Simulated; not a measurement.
# Au4Cl3 at 8 levels of theory: results, times and hardware

Au4Cl3 has 7 atoms, and is taken here as neutral and with spin multiplicity 2. A run at the RPA@PBE/def2-TZVP level (271 basis functions) finished in 41 s, on 4 threads of an Arm Neoverse V1, building on an earlier run. Every run below took under a minute.

Neighbour distances: Au–Au 2.60 to 2.93 Å, Au–Cl 2.36 to 2.48 Å. Single points, computed with an electronic-structure code. Settings: def2-TZVP (271 functions); unrestricted; no search from other starts; core potential; started from an earlier run. Each run used 4 threads of an Arm Neoverse V1.

| Method | Energy (hartree) | Correlation energy (hartree) | Dipole (D) | Wall time | Notes |
| --- | --- | --- | --- | --- | --- |
| BLYP-D4 | −1923.73022 | – | – | 17 s |  |
| PBE-D4 | −1923.40116 | – | 6.78 | 18 s | also forces |
| r²SCAN-D4 | −1923.93256 | – | – | 37 s |  |
| B3LYP-D4 | −1924.02278 | – | – | 28 s |  |
| PBE0-D4 | −1923.30550 | – | – | 31 s |  |
| r²SCAN0-D4 | −1923.66185 | – | – | 47 s |  |
| MP2 | −1920.16069 | −2.32643 | – | 38 s | 15 frozen orbitals |
| RPA@PBE | −1920.82329 | −3.14785 | – | 41 s | 15 frozen orbitals |

No ratio to PBE-D4 is drawn for the higher levels, since the runs differ in settings.

The RPA@PBE run was launched with `dft run in.yaml --threads 4 --pin off --events-out ev --progress --plain --max-ram 4787MiB`.

Each time is the wall time of a single run on a shared host, where other jobs can slow it. The times of the program are those of a development build of December 2026. Results belong to these settings; their convergence is not shown here.
